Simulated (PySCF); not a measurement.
# The cost of calculations on AcH6O3

AcH6O3 has 10 atoms, and is taken here with a charge of +3 and with spin multiplicity 1. A run at the B3LYP level (159 basis functions) took 9.0 s in PySCF, on 4 threads of an Arm Neoverse V1, building on an earlier run. Every run below took under a minute.

Neighbour distances: Ac–O 2.48 Å, O–H 0.98 Å. Single points with forces, run with PySCF 2.14.0. Settings: Ac Stuttgart RSC 1997 with ECP60, O def2-SVP, H def2-SVP (159 functions); density fitting; started from an earlier run. Each run used 4 threads of an Arm Neoverse V1.
- BP86: 9.2 s; energy −603.89591 hartree, HOMO–LUMO gap 6.21 eV
- HF: 5.5 s; energy −601.23469 hartree, HOMO–LUMO gap 16.15 eV
- B3LYP: 9.0 s; energy −603.81073 hartree, HOMO–LUMO gap 7.92 eV
- ωB97X: 13 s; energy −603.70546 hartree, HOMO–LUMO gap 13.37 eV

No ratio to BP86 is drawn for B3LYP or ωB97X, because of a start from an earlier run.

The B3LYP run was launched with `OMP_NUM_THREADS=4 python run.py`.

Times are wall-clock times, each measured once on a host shared with other jobs, which makes it rough. The results hold for the settings shown, and need not be converged.
